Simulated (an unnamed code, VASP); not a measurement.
What r²SCAN cost for CsCu2Cl3

The system is a crystal of composition CsCu2Cl3. A relaxation of cell and atoms at the r²SCAN+rVV10 level (6 atoms, 12×12×2 k mesh) finished in 97 s in the unnamed code, on 2 threads of an Arm Neoverse V2.

Starting cell: 6 atoms, space group P-3m1, edges of 3.844, 3.844 and 9.870 Å, angles of 90°, 90° and 120°, 21.05 Å³ per atom. Relaxation of cell and atoms, run with the unnamed code. Settings: plane waves to 500 eV with PAW; a 12×12×2 k mesh; no spin polarisation. r²SCAN+rVV10 took 97 s on 2 threads of an Arm Neoverse V2. Result: relaxed volume 21.66 Å³/atom, gap 1.25 eV.

The cell is the same as at the start above. Single point with forces and stress, computed with VASP 6.6.1. Settings: plane waves to 600 eV with PAW (Cl, Cs_sv, Cu); a 6×6×2 k mesh; no spin polarisation; PBEsol with 1 MPI rank on an Intel Xeon. Result: gap 0.83 eV, pressure 0.1 GPa, largest force 0.008 eV/Å.

The r²SCAN+rVV10 run was launched with:
    dft run input.yaml --threads 2 --pin off --max-ram 2211MiB --backend cpu --events-out ev --progress --plain --runs-dir out

Each time is the wall time of a single run on a shared host, where other jobs can slow it. The unnamed code was a development build of December 2026, and later builds may differ in speed. Gaps are read on the k mesh, which can miss the band edges. The results hold for the settings shown, and need not be converged.
